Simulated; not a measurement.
# C4NiO4S4: results and run times by method

C4NiO4S4 has 13 atoms, and is taken here with a charge of −2 and with spin multiplicity 1. A run at the MP2/def2-SVPD level (314 basis functions) took 45 s, on 6 threads of an Arm Neoverse N1, building on an earlier run.

Neighbour distances: Ni–S 2.20 Å, C–S 1.76 Å, C–O 1.23 Å, C–C 1.55 Å. Single points, computed with an electronic-structure code. Settings: no search from other starts; started from an earlier run. Each run used 6 threads of an Arm Neoverse N1.

| Method | Basis | Energy (hartree) | Correlation energy (hartree) | HOMO–LUMO gap (eV) | Wall time | Notes |
| --- | --- | --- | --- | --- | --- | --- |
| PBE-D4 | def2-SVPD (314 functions) | −3552.37361 | – | 1.19 | 12 s |  |
| r²SCAN-D4 | def2-TZVPD (540 functions) | −3554.60959 | – | 1.52 | 55 s |  |
| PBE0-D4 | def2-SVPD (314 functions) | −3552.42191 | – | 3.71 | 27 s |  |
| MP2 | def2-SVPD (314 functions) | −3549.26276 | −2.29476 | – | 45 s | 33 frozen orbitals |

No ratio to PBE-D4/def2-SVPD is drawn for r²SCAN-D4/def2-TZVPD, PBE0-D4/def2-SVPD or MP2/def2-SVPD, because of different settings or a start from an earlier run. The highest filled level lies above zero in at least one run, where the extra charge is then held only by the finite basis.

The MP2/def2-SVPD run was launched with `dft run in.yaml --threads 6 --pin off --events-out ev --progress --plain --max-ram 7833MiB`.

Each time is the wall time of a single run on a host shared with other jobs, which makes it rough. The program was a development build of December 2026, and later builds may differ in speed. Results belong to these settings; their convergence is not shown here.
